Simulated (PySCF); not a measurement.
# C3H7F3O3Si2: results and run times by method

C3H7F3O3Si2 (SMILES COC(=O)[SiH2]O[SiH2]C(F)(F)F) has 18 atoms, and is taken here as neutral and with spin multiplicity 1. An NMR calculation at the B3LYP/6-31G* level (176 basis functions) finished in 26 s in PySCF, on 1 thread of an Arm Neoverse V2.

Neighbour distances include: Si–O 1.61 to 1.64 Å, Si–C 1.92 to 1.95 Å, C–F 1.35 Å, C–O 1.21 to 1.43 Å. NMR calculations, computed with PySCF 2.14.0 (with in-house routines). Settings: density fitting. Each one ran with 1 thread of an Arm Neoverse V2.

| Method | Basis | Mean C shielding (ppm) | Mean H shielding (ppm) | HOMO–LUMO gap (eV) | Wall time |
| --- | --- | --- | --- | --- | --- |
| BLYP | def2-SVP (197 functions) | 72.1 | 27.21 | 4.61 | 41 s |
| B3LYP | 6-31G* (176 functions) | 77.4 | 27.78 | 6.79 | 26 s |

No cost ratio is given, since the runs differ in settings.

Each time is the wall time of a single run on a shared host, where other jobs can slow it. The results hold for the settings shown, and need not be converged.
